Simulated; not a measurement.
# BeGaSiSbH4: results and run times by method

BeGaSiSbH4 has 8 atoms, and is taken here as neutral and with spin multiplicity 1. A run at the r²SCAN-D4/def2-SVP level (105 basis functions) finished in 1.8 s, on 2 threads of an Intel Xeon at 2.7 GHz.

Neighbour distances include: Ga–Sb 2.93 Å, Si–Sb 2.50 Å, Be–Sb 2.61 Å, Si–H 1.53 Å. No bond of normal length joins BeGaSiSbH3 and H, which come within 1.74 Å. Single points, run with an electronic-structure code. Each run used 2 threads of an Intel Xeon at 2.7 GHz.

| Method | Basis | Energy (hartree) | Wall time | Notes |
| --- | --- | --- | --- | --- |
| r²SCAN-D4 | def2-SVP (105 functions) | −2471.31573 | 1.8 s | no search from other starts; core potential |
| HF | STO-3G (63 functions) | −8454.38796 | 5.4 s |  |

No cost ratio is given, since the runs differ in settings.

The r²SCAN-D4/def2-SVP run was launched with `dft run input.yaml --threads 2 --pin off --max-ram 4350MiB --events-out events.jsonl --progress --plain --runs-dir runs`.

Times are wall-clock times, each measured once on a shared host, where other jobs can slow it. The times of the program are those of a development build of December 2026. Unless noted, its times include a search for a lower state from other starts. The results hold for the settings shown, and need not be converged.
